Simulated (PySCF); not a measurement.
# What HF and TPSSh cost for ThH2

ThH2 has 3 atoms, and is taken here with a charge of +2 and with spin multiplicity 1. A run at the TPSSh level (97 basis functions) needed 4.4 s in PySCF, on 2 threads of an Arm Neoverse V1, building on an earlier run. Every run below took under ten seconds.

Neighbour distances: Th–H 1.93 Å. Single points with forces, run with PySCF 2.14.0. Settings: Th Stuttgart RSC 1997 with ECP60, H def2-SVP (97 functions); density fitting; started from an earlier run. Hardware for each run: 2 threads of an Arm Neoverse V1.
- HF: 2.3 s; energy −406.59577 hartree, HOMO–LUMO gap 11.32 eV
- TPSSh: 4.4 s; energy −407.89041 hartree, HOMO–LUMO gap 3.76 eV

No ratio is drawn from the two times, because of a start from an earlier run.

The TPSSh run was launched with `OMP_NUM_THREADS=2 python run.py`.

Times are wall-clock times, each measured once on a host shared with other jobs, which makes it rough. The results hold for the settings shown, and need not be converged.
